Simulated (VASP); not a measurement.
Input of a VASP 6.6.1 run:

Contents of INCAR:

```
SYSTEM = AlN
  PREC = Accurate
  ENCUT = 600
  EDIFF = 1E-8
  ISMEAR = 0
  SIGMA = 0.01
  LREAL = .FALSE.
  LASPH = .TRUE.
  NELM = 100
  ALGO = Normal
  ISIF = 3
  LWAVE = .FALSE.
  LCHARG = .FALSE.
  NBANDS = 16
  IBRION = 6
  NFREE = 2
  POTIM = 0.015
  NSW = 1
```

File KPOINTS:

```
Automatic mesh
0
G
  7 7 5
  0 0 0
```

Contents of POSCAR:

```
AlN
1.0
    3.1130000000      0.0000000000      0.0000000000
   -1.5565000000      2.6959370820      0.0000000000
    0.0000000000      0.0000000000      4.9810000000
Al N
2 2
Direct
    0.6666666667      0.3333333333      0.5000000000
    0.3333333333      0.6666666667      0.0000000000
    0.6666666667      0.3333333333      0.8800000000
    0.3333333333      0.6666666667      0.3800000000
```

Potentials or basis: VASP PAW LDA potentials, release 64 (Al, N).

Launch:

```sh
$ cat potpaw_LDA.64/Al/POTCAR potpaw_LDA.64/N/POTCAR > POTCAR
$ mpirun -np 1 vasp_std > vasp.out
```

Q: What does it give for the Voigt bulk modulus?

A: 195 GPa.

Q: Estimate the highest phonon frequency at Γ, LO-TO splitting left out.

A: 724 cm⁻¹.

Clamped-ion elastic tensor (GPa):
```
440  93  58   0   0   0
 93 440  58   0   0   0
 58  58 457   0   0   0
  0   0   0 127   0   0
  0   0   0   0 127   0
  0   0   0   0   0 174
```

Pressure term: the pressures along x, y and z are −4.7, −4.7 and −3.0 GPa, from the first "in kB" line of OUTCAR. VASP's IBRION = 6 tables leave the pressure out of the nine constants of the upper-left block (C11, C12, …, C33). This is a convention, and it matters only for a stressed cell: the moduli and the test of stability need the slopes of stress against strain, which include it. So each of those nine had the mean of the pressures along its two axes added, and the others, such as C44, are unchanged. For a stress that isn't hydrostatic this is approximate, and the constants may still be off by about 1.7 GPa. That makes C11 377 GPa in place of 381, and the Voigt bulk modulus 195 GPa in place of 199.

Caveat: the cell is under stress, which shifts elastic constants.

Run time: the LDA elastic-constant run behind this (4 atoms in its input) took 20 min (wall time) on one MPI rank of AMD EPYC 9R45. The host was shared with other jobs, which can slow a run.
